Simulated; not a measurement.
# How long does r²SCAN take for NaB2GeH3?

NaB2GeH3 has 7 atoms, and is taken here as neutral and with spin multiplicity 1. A run at the r²SCAN-D4/def2-SVP level (90 basis functions) took 1.7 s, on 2 threads of an Arm Neoverse V1.

Neighbour distances: Na–Ge 2.69 Å, B–Ge 1.86 to 2.44 Å, B–B 1.60 Å, B–H 1.17 to 1.22 Å. Single points, run with an electronic-structure code. Each run used 2 threads of an Arm Neoverse V1.
- r²SCAN-D4 (def2-SVP, 90 functions; no search from other starts): 1.7 s; energy −2290.31795 hartree
- HF (STO-3G, 40 functions): 0.18 s; energy −2261.98625 hartree

No cost ratio is given, since the runs differ in settings.

The r²SCAN-D4/def2-SVP run was launched with `dft run input.yaml --threads 2 --pin off --max-ram 4350MiB --events-out events.jsonl --progress --plain --runs-dir runs`.

Each time is the wall time of a single run on a host shared with other jobs, which makes it rough. The program was a development build of December 2026, and later builds may differ in speed. Unless noted, its times include a search for a lower state from other starts. The results hold for the settings shown, and need not be converged.
